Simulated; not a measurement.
# C3HF2 at 3 levels of theory: results, times and hardware

C3HF2 (SMILES FC#C[CH-]F) has 6 atoms, and is taken here with a charge of −1 and with spin multiplicity 1. A run at the CCSD(T)/def2-SVPD level (114 basis functions) finished in 15 s, on 2 threads of an Arm Neoverse V1. Every run below took under a minute.

Neighbour distances: C–F 1.40 to 1.41 Å, C–C 1.31 to 1.32 Å, C–H 1.09 Å. Single points, run with an electronic-structure code. Each one ran with 2 threads of an Arm Neoverse V1.

| Method | Basis | Energy (hartree) | Correlation energy (hartree) | Wall time | Notes |
| --- | --- | --- | --- | --- | --- |
| MP2 | def2-TZVPPD (208 functions) | −314.03703 | −0.97041 | 4.5 s | 5 frozen orbitals |
| CCSD(T) | def2-SVPD (114 functions) | −313.54399 | −0.84276 | 15 s | 5 frozen orbitals |

No ratio is drawn from the two times, since the runs differ in settings.

Another geometry was used too. Neighbour distances: C–F 1.42 to 1.43 Å, C–C 1.28 to 1.32 Å, C–H 1.08 Å. Single point, run with an electronic-structure code. Settings: def2-SVPD (114 functions); no search from other starts. r²SCAN-D4 took 1.6 s on 2 threads of an Arm Neoverse V1. Result: energy −314.13072 hartree.

The CCSD(T)/def2-SVPD run was launched with `dft run input.yaml --threads 2 --pin off --max-ram 4350MiB --events-out events.jsonl --progress --plain --runs-dir runs`.

Each time is the wall time of a single run on a host shared with other jobs, which makes it rough. The program was a development build of December 2026, and later builds may differ in speed. Unless noted, its times include a search for a lower state from other starts. Results belong to these settings; their convergence is not shown here.
